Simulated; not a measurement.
# NiBr3: results and run times by method

The system is a crystal of composition NiBr3. A run at the r²SCAN level (8 atoms, 6×6×6 k mesh) took 11 min, on 1 thread of an Arm Neoverse V1.

Cell: 8 atoms, space group P6_3/mcm, edges of 6.838, 6.838 and 6.076 Å, angles of 90°, 90° and 120°, 30.75 Å³ per atom. Single points with forces, stress, bands on a path, DOS, Bader charges, populations and fields on a grid, computed with an electronic-structure code. Settings: a 6×6×6 k mesh; spin-polarised. Each one ran with 1 thread of an Arm Neoverse V1.
- PBE (plane waves to 420 eV with PAW; started from an earlier run): 4.5 min; no gap, pressure 0.0 GPa, largest force 0.002 eV/Å, net moment 2.00 μB
- r²SCAN (plane waves to 500 eV with PAW): 11 min; no gap, pressure −0.6 GPa, largest force 0.014 eV/Å, net moment 2.00 μB

No cost ratio is given, since the runs differ in settings.

The r²SCAN run was launched with `dft run input.yaml --threads 1 --pin off --max-ram 2560MiB --backend cpu --events-out ev --progress --plain --runs-dir out`.

Each time is the wall time of a single run on a shared host, where other jobs can slow it. The program was a development build of December 2026, and later builds may differ in speed. With spin, its times can include a search for a lower state. Some runs may not have reached the lowest state. Results belong to these settings; their convergence is not shown here.
